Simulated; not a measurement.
# What HF and r²SCAN cost for CBZn

CBZn (SMILES B#[C][Zn]) has 3 atoms, and is taken here as neutral and with spin multiplicity 2. A run at the r²SCAN-D4/def2-SVP level (59 basis functions) needed 18 s, on 1 thread of an Intel Xeon 6975P-C (Granite Rapids).

Neighbour distances: Zn–C 1.94 Å, B–C 1.31 Å. Single points, run with an electronic-structure code. Settings: unrestricted. Hardware for each run: 1 thread of an Intel Xeon 6975P-C (Granite Rapids).
- r²SCAN-D4 (def2-SVP, 59 functions; no search from other starts): 18 s; energy −1841.73995 hartree
- HF (STO-3G, 28 functions): 6.6 s; energy −1819.06191 hartree

No cost ratio is given, since the runs differ in settings. ⟨S²⟩ of the unrestricted determinant reaches 2.62, against 0.75 for a pure spin state.

The r²SCAN-D4/def2-SVP run was launched with `dft run input.yaml --threads 1 --pin off --max-ram 2610MiB --events-out events.jsonl --progress --plain --runs-dir runs`.

Each time is the wall time of a single run on a shared host, where other jobs can slow it. The times of the program are those of a development build of December 2026. Unless noted, its times include a search for a lower state from other starts. Results belong to these settings; their convergence is not shown here.
